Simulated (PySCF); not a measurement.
# C2H6NdO2 at 2 levels of theory: results, times and hardware

C2H6NdO2 has 11 atoms, and is taken here with a charge of +2 and with spin multiplicity 1. A run at the M06-L level (116 basis functions) finished in 14 s in PySCF, on 2 threads of an Arm Neoverse V2, building on an earlier run.

Neighbour distances: Nd–O 1.91 Å, Nd–C 3.35 Å, C–O 1.45 Å, C–H 1.10 Å. Single points with forces, run with PySCF 2.14.0. Settings: Nd lcecp-2-SVP with ECP48, O def2-SVP, C def2-SVP, H def2-SVP (116 functions); density fitting; 2 f electrons in the core, outside the multiplicity; started from an earlier run. Each run used 2 threads of an Arm Neoverse V2.
- PBE: 8.9 s; energy −269.23879 hartree, HOMO–LUMO gap 3.00 eV
- M06-L: 14 s; energy −269.45074 hartree, HOMO–LUMO gap 3.74 eV

No cost ratio is given, because of a start from an earlier run.

The M06-L run was launched with `OMP_NUM_THREADS=2 python run.py`.

Each time is the wall time of a single run on a shared host, where other jobs can slow it. The results hold for the settings shown, and need not be converged.
